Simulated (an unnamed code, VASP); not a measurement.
# ZnSnN2: results and run times by method

The system is a crystal of composition ZnSnN2. A run at the HSE06 level (8 atoms, 6×6×2 k mesh) took 44 s in the unnamed code, on one NVIDIA H100 GPU and 2 threads of an AMD EPYC 7R13 (Zen 3).

Cell: 8 atoms, space group P-3m1, edges of 3.528, 3.528 and 9.646 Å, angles of 90°, 90° and 120°, 13.00 Å³ per atom. Single points with forces and stress, computed with the unnamed code. Settings: no spin polarisation.
- PBE (plane waves to 420 eV with PAW; 12×12×4 mesh; also bands on a path): 11 s on 2 threads of an AMD EPYC 7R13 (Zen 3); no gap, pressure 5.2 GPa, largest force 0.119 eV/Å
- r²SCAN (plane waves to 500 eV with PAW; 9×9×2 mesh): 8.0 s on 2 threads of an Arm Neoverse V2; no gap, pressure 0.0 GPa, largest force 0.007 eV/Å
- HSE06 (plane waves to 420 eV with PAW; 6×6×2 mesh; also bands on a path): 44 s on one NVIDIA H100 GPU and 2 threads of an AMD EPYC 7R13 (Zen 3); gap 0.41 eV, pressure −1.0 GPa, largest force 0.285 eV/Å

No ratio to PBE is drawn for r²SCAN or HSE06, since the runs differ in hardware and settings.

Starting cell: 8 atoms, space group P-3m1, edges of 3.561, 3.561 and 9.801 Å, angles of 90°, 90° and 120°, 13.46 Å³ per atom. Relaxation of cell and atoms, computed with VASP 6.6.1. Settings: plane waves to 660 eV with PAW (N, Sn_d, Zn); a 12×12×2 k mesh; no spin polarisation; r²SCAN. Result: relaxed volume 13.05 Å³/atom, no gap.

Each step of the r²SCAN (VASP) run was launched with `mpirun -np 1 vasp_std > vasp.out`.

Each time is the wall time of a single run on a host shared with other jobs, which makes it rough. Other jobs may have used the GPU too. The times of the unnamed code are those of a development build of December 2026. Gaps are read on the k mesh, which can miss the band edges. The results hold for the settings shown, and need not be converged.
